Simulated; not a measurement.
# The cost of calculations on C4H8Sn

C4H8Sn has 13 atoms, and is taken here with a charge of +1 and with spin multiplicity 2. A run at the B3LYP5/def2-TZVPD level (276 basis functions) took 1.7 min, on 4 threads of an Arm Neoverse V1. Every run below took under five minutes.

Neighbour distances: Sn–C 2.13 Å, C–C 1.33 Å, Sn–H 1.71 Å, C–H 1.09 Å. Single point, run with an electronic-structure code. Settings: def2-TZVPD (276 functions); unrestricted; scalar-relativistic; core potential. B3LYP5 took 1.7 min on 4 threads of an Arm Neoverse V1. Result: energy −371.11009 hartree.

Another geometry was used too. Neighbour distances: Sn–C 2.11 Å, C–C 1.26 to 1.28 Å, Sn–H 1.66 to 1.67 Å, C–H 1.01 to 1.20 Å. The geometry need not be a minimum. Single point with forces, computed with an electronic-structure code. Settings: def2-SVPD (176 functions); unrestricted; no search from other starts; core potential. LDA took 2.0 s on 4 threads of an Arm Neoverse V1. Result: energy −369.12400 hartree.

The B3LYP5/def2-TZVPD run was launched with `dft run in.yaml --threads 4 --pin off --events-out ev --progress --plain --max-ram 11315MiB`.

Times are wall-clock times, each measured once on a shared host, where other jobs can slow it. The times of the program are those of a development build of December 2026. Unless noted, its times include a search for a lower state from other starts. The results hold for the settings shown, and need not be converged.
